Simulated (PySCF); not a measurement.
# What mPW1PW91 and PBE0 cost for C4H10BNO

C4H10BNO (SMILES CC#[N+][BH2-]COC) has 17 atoms, and is taken here as neutral and with spin multiplicity 1. An NMR calculation at the PBE0/pcSseg-1 level (169 basis functions) took 60 s in PySCF, on 1 thread of an Intel Xeon at 2.5 GHz.

Neighbour distances include: C–O 1.39 to 1.41 Å, C–N 1.15 Å, C–C 1.45 Å, B–N 1.54 Å. NMR calculations, computed with PySCF 2.14.0 (with in-house routines). Settings: pcSseg-1 (169 functions); density fitting. Hardware for each run: 1 thread of an Intel Xeon at 2.5 GHz.

| Method | Mean C shielding (ppm) | Mean H shielding (ppm) | HOMO–LUMO gap (eV) | Wall time | Notes |
| --- | --- | --- | --- | --- | --- |
| PBE0 | 120.2 | 28.56 | 7.01 | 60 s | continuum solvent, dimethylsulfoxide |
| mPW1PW91 | 121.1 | 28.69 | 6.24 | 54 s |  |

No cost ratio is given, since the runs differ in settings.

Each time is the wall time of a single run on a shared host, where other jobs can slow it. Results belong to these settings; their convergence is not shown here.
